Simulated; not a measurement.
C2H7NO2Si at 8 levels of theory: results, times and hardware

C2H7NO2Si (SMILES OCC(O)=N[SiH3]) has 13 atoms, and is taken here as neutral and with spin multiplicity 1. A run at the CCSD(T)/def2-TZVPP level (295 basis functions) took 10 s, on one NVIDIA H100 GPU and 2 threads of an AMD EPYC 7R13 (Zen 3).

Neighbour distances include: Si–N 1.73 Å, C–O 1.34 to 1.40 Å, C–N 1.25 Å, C–C 1.51 Å. Single points, run with an electronic-structure code. Each run used one NVIDIA H100 GPU and 2 threads of an AMD EPYC 7R13 (Zen 3).

Method     Basis                       Energy (hartree)  Correlation energy (hartree)  HOMO–LUMO gap (eV)  Dipole (D)  Wall time  Notes
PBE-D4     def2-TZVPP (295 functions)  −574.78420        –                             4.71                1.84        7.0 s      also forces
r²SCAN-D4  def2-TZVPP (295 functions)  −575.07895        –                             5.23                1.90        10 s       also forces
PBE0-D4    def2-TZVPP (295 functions)  −574.82033        –                             7.11                –           7.0 s
ωB97M-V    def2-TZVPP (295 functions)  −575.13102        –                             11.50               1.85        8.0 s      also forces
ωB97X-V    def2-TZVPP (295 functions)  −575.11742        –                             11.75               –           10 s
B2PLYP     def2-TZVPP (295 functions)  −574.92182        –                             –                   –           6.5 s      10 frozen orbitals
MP2        def2-QZVPP (565 functions)  −574.29503        −1.21229                      –                   –           9.0 s      10 frozen orbitals
CCSD(T)    def2-TZVPP (295 functions)  −574.27385        −1.21326                      –                   –           10 s       10 frozen orbitals

No ratio to PBE-D4/def2-TZVPP is drawn for the higher levels, because of different settings or a GPU on a shared host. A busy host probably lengthened several of these runs.

The CCSD(T)/def2-TZVPP run was launched with:
    dft run in.yaml --threads 2 --pin off --events-out ev --progress --plain --max-ram 32768MiB --backend cuda --devices 0, --max-vram 18GiB

Times are wall-clock times, each measured once on a host shared with other jobs, which makes it rough. Other jobs may have used the GPU too. The program was a development build of December 2026, and later builds may differ in speed. Unless noted, its times include a search for a lower state from other starts. The results hold for the settings shown, and need not be converged.
